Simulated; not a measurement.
What PBE and PBE0 cost for Ge10H16

Ge10H16 has 26 atoms, and is taken here as neutral and with spin multiplicity 3, which need not be its ground state. A run at the PBE0-D4/def2-TZVP level (576 basis functions) took 29 s, on one NVIDIA H100 GPU and 2 threads of an AMD EPYC 7R13 (Zen 3).

Neighbour distances: Ge–Ge 2.45 Å, Ge–H 1.56 Å. Single points, run with an electronic-structure code. Settings: def2-TZVP (576 functions); unrestricted; no search from other starts; density fitting. Each run used one NVIDIA H100 GPU and 2 threads of an AMD EPYC 7R13 (Zen 3).

Method   Energy (hartree)  Wall time  Notes
PBE-D4   −20776.54130      25 s       started from an earlier run
PBE0-D4  −20777.07888      29 s

No ratio is drawn from the two times, since the runs differ in settings.

The PBE0-D4 run was launched with:
    dft run in.yaml --threads 2 --pin off --events-out ev --progress --plain --max-ram 32768MiB --backend cuda --devices 0, --max-vram 18GiB

Each time is the wall time of a single run on a host shared with other jobs, which makes it rough. Other jobs may have used the GPU too. The times of the program are those of a development build of December 2026. Results belong to these settings; their convergence is not shown here.
